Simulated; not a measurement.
# The cost of calculations on Ca3Si

Ca3Si has 4 atoms, and is taken here with a charge of +1 and with spin multiplicity 2. A run at the CCSD(T)/def2-TZVPP level (150 basis functions) needed 2.2 min, on 4 threads of an Arm Neoverse V1, building on an earlier run. Every run below took under five minutes.

Neighbour distances: Ca–Ca 3.66 to 3.67 Å, Ca–Si 2.71 Å. Single points, computed with an electronic-structure code. Settings: unrestricted; no search from other starts. Hardware for each run: 4 threads of an Arm Neoverse V1.

| Method | Basis | Energy (hartree) | Correlation energy (hartree) | Wall time | Notes |
| --- | --- | --- | --- | --- | --- |
| PBE-D4 | def2-TZVP (145 functions) | −2321.24928 | – | 4.2 s | started from an earlier run |
| r²SCAN-D4 | def2-TZVP (145 functions) | −2321.90436 | – | 15 s | started from an earlier run |
| PBE0-D4 | def2-TZVP (145 functions) | −2321.39855 | – | 7.0 s | started from an earlier run |
| B2GP-PLYP | def2-mTZVPP (111 functions) | −2321.19143 | – | 22 s | 20 frozen orbitals; also forces |
| CCSD(T) | def2-TZVPP (150 functions) | −2319.81006 | −0.80752 | 2.2 min | 20 frozen orbitals; started from an earlier run |

No ratio to PBE-D4/def2-TZVP is drawn for the higher levels, because of different settings or a start from an earlier run. ⟨S²⟩ of the unrestricted determinant reaches 1.52, against 0.75 for a pure spin state. The T1 diagnostic reaches 0.075, so coupled cluster is less dependable here than usual.

The CCSD(T)/def2-TZVPP run was launched with `dft run in.yaml --threads 4 --pin off --events-out ev --progress --plain --max-ram 3916MiB`.

Each time is the wall time of a single run on a shared host, where other jobs can slow it. The program was a development build of December 2026, and later builds may differ in speed. The results hold for the settings shown, and need not be converged.
